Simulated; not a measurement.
# Timings for AlOF2: PBE, full CI and more

AlOF2 has 4 atoms, and is taken here with a charge of −1 and with spin multiplicity 1. A run at the full CI/STO-3G level (24 basis functions) needed 10 s, on 1 thread of an Arm Neoverse V2. Every run below took under a minute.

Neighbour distances: Al–F 1.63 Å, Al–O 1.72 Å. Single points, computed with an electronic-structure code. Settings: STO-3G (24 functions). Hardware for each run: 1 thread of an Arm Neoverse V2.

| Method | Energy (hartree) | Correlation energy (hartree) | Wall time | Notes |
| --- | --- | --- | --- | --- |
| PBE | −509.90886 | – | 1.1 s |  |
| revPBE | −510.19239 | – | 1.1 s |  |
| r²SCAN | −510.23271 | – | 2.6 s |  |
| HF | −508.75791 | – | 0.12 s |  |
| B3LYP | −510.30779 | – | 1.1 s |  |
| HSE06 | −509.96968 | – | 1.3 s |  |
| PBE0 | −509.98419 | – | 1.1 s |  |
| B2PLYP | −509.87583 | – | 1.4 s | 8 frozen orbitals |
| MP2 | −508.85813 | −0.10023 | 0.14 s | 8 frozen orbitals |
| RPA@PBE | −508.94348 | −0.24407 | 1.6 s | 8 frozen orbitals |
| CCSD(T) | −508.88630 | −0.12840 | 0.20 s | 8 frozen orbitals |
| CCSDT | −508.88755 | −0.12964 | 0.44 s | 8 frozen orbitals |
| CCSDT(Q) | −508.88799 | −0.13009 | 0.50 s | 8 frozen orbitals |
| CCSDTQ | −508.88746 | −0.12955 | 17 s | 8 frozen orbitals |
| full CI | −508.88723 | – | 10 s | 8 frozen orbitals |

At the same numerical settings on the same kind of machine, r²SCAN took about 2.4 times as long as PBE, PBE0 about as long and full CI about 9.5 times. No ratio to PBE is drawn for some of the others, because of different settings, a very short run or possibly different loads on the hosts. CCSDTQ lies 1.16 millihartree below CCSD(T).

The full CI run was launched with `dft run run.yaml --threads 1 --pin off --max-ram 2610MiB --events-out events.jsonl --progress --plain --runs-dir runs`.

Times are wall-clock times, each measured once on a shared host, where other jobs can slow it. The times of the program are those of a development build of December 2026. Unless noted, its times include a search for a lower state from other starts. The results hold for the settings shown, and need not be converged.
